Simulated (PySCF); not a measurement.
# Timings for NH3Br2: CAM-B3LYP and PBE0

NH3Br2 (SMILES BrBr.N) has 6 atoms, and is taken here as neutral and with spin multiplicity 1. An NMR calculation at the PBE0/pcSseg-2 level (204 basis functions) took 42 s in PySCF, on 1 thread of an Arm Neoverse N1. Every run below took under a minute.

Neighbour distances: Br–Br 2.35 Å, N–H 1.01 Å. No bond of normal length joins Br2 and NH3, which come within 2.51 Å. NMR calculation with field gradients, computed with PySCF 2.14.0 (with in-house routines). Settings: pcSseg-2 (204 functions); density fitting. PBE0 took 42 s on 1 thread of an Arm Neoverse N1. Result: mean H shielding 30.41 ppm, HOMO–LUMO gap 5.03 eV.

Neighbour distances: Br–Br 2.35 Å, N–H 1.01 Å. No bond of normal length joins Br2 and NH3, which come within 2.51 Å. TDDFT calculation with polarisability, computed with PySCF 2.14.0 (with in-house routines). Settings: def2-TZVPD (178 functions); density fitting. CAM-B3LYP (6 singlets and 2 triplets) took 18 s on 1 thread of an Arm Neoverse V2. Result: lowest singlet excitation 3.42 eV, HOMO–LUMO gap 7.34 eV.

Times are wall-clock times, each measured once on a shared host, where other jobs can slow it. The results hold for the settings shown, and need not be converged.
